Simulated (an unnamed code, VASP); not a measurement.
# RuBi: results and run times by method

The system is a crystal of composition RuBi. A relaxation of cell and atoms at the r²SCAN level (2 atoms, 12×12×12 k mesh) took 20 min in VASP, with 1 MPI rank on an Intel Xeon.

Starting cell: 2 atoms, space group Pm-3m, edges of 3.281 Å, angles of 90°, 17.67 Å³ per atom. Relaxation of cell and atoms, computed with VASP 6.6.1. Settings: plane waves to 550 eV with PAW (Bi_d, Ru_pv); a 12×12×12 k mesh; no spin polarisation. r²SCAN took 20 min with 1 MPI rank on an Intel Xeon. Result: relaxed volume 19.15 Å³/atom, no gap.

The time of r²SCAN includes a first relaxation with PBE, which took 97 s.

Starting cell: 2 atoms, space group Pm-3m, edges of 3.177 Å, angles of 90°, 16.04 Å³ per atom. Relaxation of cell and atoms, computed with the unnamed code. Settings: plane waves to 420 eV with PAW; a 6×6×6 k mesh; no spin polarisation; PBEsol. Result: relaxed volume 18.83 Å³/atom, no gap.

Each step of the r²SCAN run was launched with `mpirun -np 1 vasp_std > vasp.out`.

Each time is the wall time of a single run on a shared host, where other jobs can slow it. The results hold for the settings shown, and need not be converged.
